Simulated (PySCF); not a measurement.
# C5H8OS at 2 levels of theory: results, times and hardware

C5H8OS (SMILES CC1CC=CS1=O) has 15 atoms, and is taken here as neutral and with spin multiplicity 1. An NMR calculation at the PBE0/6-311G** level (182 basis functions) took 17 s in PySCF, on 1 thread of an Arm Neoverse V2. Every run below took under a minute.

Neighbour distances: S–O 1.47 Å, C–S 1.82 to 1.88 Å, C–C 1.32 to 1.53 Å, C–H 1.07 to 1.09 Å. NMR calculations, computed with PySCF 2.14.0 (with in-house routines). Settings: density fitting. Each run used 1 thread of an Arm Neoverse V2.

| Method | Basis | Mean C shielding (ppm) | Mean H shielding (ppm) | HOMO–LUMO gap (eV) | Wall time | Notes |
| --- | --- | --- | --- | --- | --- | --- |
| PBE0 | 6-311G** (182 functions) | 107.6 | 28.72 | 6.01 | 17 s | continuum solvent, cyclohexane |
| ωB97X-D | pcSseg-1 (166 functions) | 103.9 | 28.57 | 9.58 | 26 s | also field gradients |

No ratio is drawn from the two times, since the runs differ in settings.

Each time is the wall time of a single run on a shared host, where other jobs can slow it. Results belong to these settings; their convergence is not shown here.
